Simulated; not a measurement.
# InSi3H7 at 2 levels of theory: results, times and hardware

InSi3H7 (SMILES [SiH2-][In+][SiH2][SiH3]) has 11 atoms, and is taken here as neutral and with spin multiplicity 1. A run at the r²SCAN-D4/def2-SVP level (115 basis functions) needed 1.4 s, on 2 threads of an Intel Xeon 6975P-C (Granite Rapids). Every run below took under ten seconds.

Neighbour distances: In–Si 2.70 to 2.83 Å, Si–Si 2.34 Å, Si–H 1.47 to 1.53 Å. Single points, run with an electronic-structure code. Each one ran with 2 threads of an Intel Xeon 6975P-C (Granite Rapids).

| Method | Basis | Energy (hartree) | HOMO–LUMO gap (eV) | Wall time | Notes |
| --- | --- | --- | --- | --- | --- |
| r²SCAN-D4 | def2-SVP (115 functions) | −1062.46423 | 2.17 | 1.4 s | no search from other starts; core potential |
| HF | STO-3G (61 functions) | −6543.63306 | – | 0.48 s |  |

No ratio is drawn from the two times, since the runs differ in settings.

The r²SCAN-D4/def2-SVP run was launched with `dft run input.yaml --threads 2 --pin off --max-ram 4350MiB --events-out events.jsonl --progress --plain --runs-dir runs`.

Times are wall-clock times, each measured once on a host shared with other jobs, which makes it rough. The program was a development build of December 2026, and later builds may differ in speed. Unless noted, its times include a search for a lower state from other starts. Results belong to these settings; their convergence is not shown here.
